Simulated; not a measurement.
Timings for LaHf7HO16: PBE, HSE06 and more

The system is a supercell of composition LaHf7HO16 with a charge of −1 per cell. A run at the HSE06 level (25 atoms, 1×1×1 shifted k mesh) finished in 47 s, on one NVIDIA H100 GPU and 2 threads of an AMD EPYC 7R13 (Zen 3), building on an earlier run.

Cell: 25 atoms, edges of 7.471, 6.784 and 7.336 Å, angles of 63.8°, 65.7° and 61.7°, 11.36 Å³ per atom. Single points with forces, run with an electronic-structure code. Settings: a 1×1×1 shifted k mesh; spin-polarised; total moment held. Each run used one NVIDIA H100 GPU and 2 threads of an AMD EPYC 7R13 (Zen 3).

Method  Basis                         Gap (eV)  Largest force (eV/Å)  Net moment (μB)  Wall time  Notes
PBE     PAW (an earlier set), 550 eV  0.57      0.027                 1.00             9.5 s
r²SCAN  PAW (an earlier set), 500 eV  0.82      0.488                 1.00             10 s
HSE06   PAW (an earlier set), 420 eV  1.48      0.606                 1.00             47 s       started from an earlier run; also populations, field gradients and analysis of states

No ratio to PBE is drawn for r²SCAN or HSE06, since the runs differ in settings. At one k point in this cell, the results of HSE06 may be off.

Times are wall-clock times, each measured once on a shared host, where other jobs can slow it. Other jobs may have used the GPU too. The program was a development build of December 2026, and later builds may differ in speed. With spin, its times can include a search for a lower state. Gaps lie between the cell's highest filled and lowest empty level on the k mesh. The 1×1×1 mesh is coarse, and a denser one would cost more. Results belong to these settings; their convergence is not shown here.
